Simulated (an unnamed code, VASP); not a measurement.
# Timings for NaSr2ReO6: PBE and r²SCAN

The system is a crystal of composition NaSr2ReO6. A run at the r²SCAN level (10 atoms, 6×6×6 k mesh) took 8.4 min in VASP, with 1 MPI rank on an Intel Xeon.

Starting cell: 10 atoms, space group Fm-3m, edges of 5.809 Å, angles of 60°, 13.86 Å³ per atom. Relaxation of cell and atoms, computed with the unnamed code. Settings: plane waves to 420 eV with PAW; a 6×6×6 k mesh; no spin polarisation; PBE-D3(BJ). Result: relaxed volume 13.32 Å³/atom, gap 1.91 eV.

Another cell: 10 atoms, space group Fm-3m, edges of 5.749 Å, angles of 60°, 13.43 Å³ per atom. Single point, computed with VASP 6.6.1. Settings: plane waves to 660 eV with PAW (Na_pv, O, Re, Sr_sv); a 6×6×6 k mesh; no spin polarisation. r²SCAN took 8.4 min with 1 MPI rank on an Intel Xeon. Result: gap 1.15 eV, pressure −13.6 GPa.

The time of r²SCAN includes a first step with PBE, which took 2.7 min.

Each step of the r²SCAN run was launched with `mpirun -np 1 vasp_std > vasp.out`.

Times are wall-clock times, each measured once on a shared host, where other jobs can slow it. The unnamed code was a development build of December 2026. Gaps are read on the k mesh, which can miss the band edges. Results belong to these settings; their convergence is not shown here.
